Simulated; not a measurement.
AlSiH2OF at 3 levels of theory: results, times and hardware

AlSiH2OF (SMILES F[SiH2][O][Al]) has 6 atoms, and is taken here as neutral and with spin multiplicity 1. A run at the CCSD(T)/def2-TZVP level (148 basis functions) took 46 s, on 1 thread of an Intel Xeon at 2.5 GHz (Skylake/Cascade Lake). Every run below took under a minute.

Neighbour distances: Si–F 1.63 Å, Si–O 1.63 Å, Al–O 1.73 Å, Si–H 1.48 Å. Single points, run with an electronic-structure code. Hardware for each run: 1 thread of an Intel Xeon at 2.5 GHz (Skylake/Cascade Lake).

Method   Basis                       Energy (hartree)  Correlation energy (hartree)  HOMO–LUMO gap (eV)  Dipole (D)  Wall time  Notes
PBE0     def2-TZVPD (184 functions)  −708.03108        –                             5.70                1.71        15 s       also forces
CCSD(T)  def2-TZVP (148 functions)   −707.28573        −0.69572                      –                   –           46 s       12 frozen orbitals

No ratio is drawn from the two times, since the runs differ in settings.

Another geometry was used too. Neighbour distances: Si–F 1.61 Å, Si–O 1.63 Å, Al–O 1.68 Å, Si–H 1.45 Å. Single point, computed with an electronic-structure code. Settings: def2-SVP (74 functions); no search from other starts. r²SCAN-D4 took 2.8 s on 1 thread of an Intel Xeon at 2.5 GHz (Skylake/Cascade Lake). Result: energy −707.89018 hartree.

The CCSD(T)/def2-TZVP run was launched with:
    dft run input.yaml --threads 1 --pin off --max-ram 2610MiB --events-out events.jsonl --progress --plain --runs-dir runs

Each time is the wall time of a single run on a host shared with other jobs, which makes it rough. The times of the program are those of a development build of December 2026. Unless noted, its times include a search for a lower state from other starts. The results hold for the settings shown, and need not be converged.
